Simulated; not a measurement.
# Timings for Pb2Se2: r²SCAN and HSE06

The system is an interface cell of composition Pb2Se2. A run at the HSE06 level (4 atoms, 4×4×2 k mesh) needed 13 s, on 7 threads of an Arm Neoverse V2. Every run below took under a minute.

Cell: 4 atoms, edges of 4.172, 4.172 and 6.139 Å, angles of 90°. Single points with forces, populations and analysis of states, run with an electronic-structure code. Settings: a 4×4×2 k mesh; no spin polarisation. Each one ran with 7 threads of an Arm Neoverse V2.

| Method | Basis | Gap (eV) | Wall time |
| --- | --- | --- | --- |
| r²SCAN | PAW, 500 eV | 0.24 | 1.5 s |
| HSE06 | PAW, 420 eV | 0.36 | 13 s |

No ratio is drawn from the two times, since the runs differ in settings.

The HSE06 run was launched with `dft run in.yaml --threads 7 --pin off --max-ram 13300MiB --runs-dir r --events-out ev --progress --plain`.

Each time is the wall time of a single run on a shared host, where other jobs can slow it. The times of the program are those of a development build of December 2026. Gaps lie between the cell's highest filled and lowest empty level on the k mesh. The results hold for the settings shown, and need not be converged.
